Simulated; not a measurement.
# The cost of calculations on SiPNH2

SiPNH2 (SMILES N=[Si]=P) has 5 atoms, and is taken here as neutral and with spin multiplicity 1. A run at the r²SCAN-D4/def2-SVP level (60 basis functions) needed 5.7 s, on 1 thread of an Intel Xeon at 2.5 GHz (Skylake/Cascade Lake). Every run below took under ten seconds.

Neighbour distances: Si–P 2.09 Å, Si–N 1.61 Å, P–H 1.41 Å, N–H 1.01 Å. Single points, computed with an electronic-structure code. Hardware for each run: 1 thread of an Intel Xeon at 2.5 GHz (Skylake/Cascade Lake).
- r²SCAN-D4 (def2-SVP, 60 functions; no search from other starts): 5.7 s; energy −686.41573 hartree
- HF (STO-3G, 25 functions): 1.1 s; energy −677.25259 hartree

No ratio is drawn from the two times, since the runs differ in settings. A busy host probably lengthened the run of r²SCAN-D4/def2-SVP.

The r²SCAN-D4/def2-SVP run was launched with `dft run input.yaml --threads 1 --pin off --max-ram 2610MiB --events-out events.jsonl --progress --plain --runs-dir runs`.

Each time is the wall time of a single run on a host shared with other jobs, which makes it rough. The program was a development build of December 2026, and later builds may differ in speed. Unless noted, its times include a search for a lower state from other starts. The results hold for the settings shown, and need not be converged.
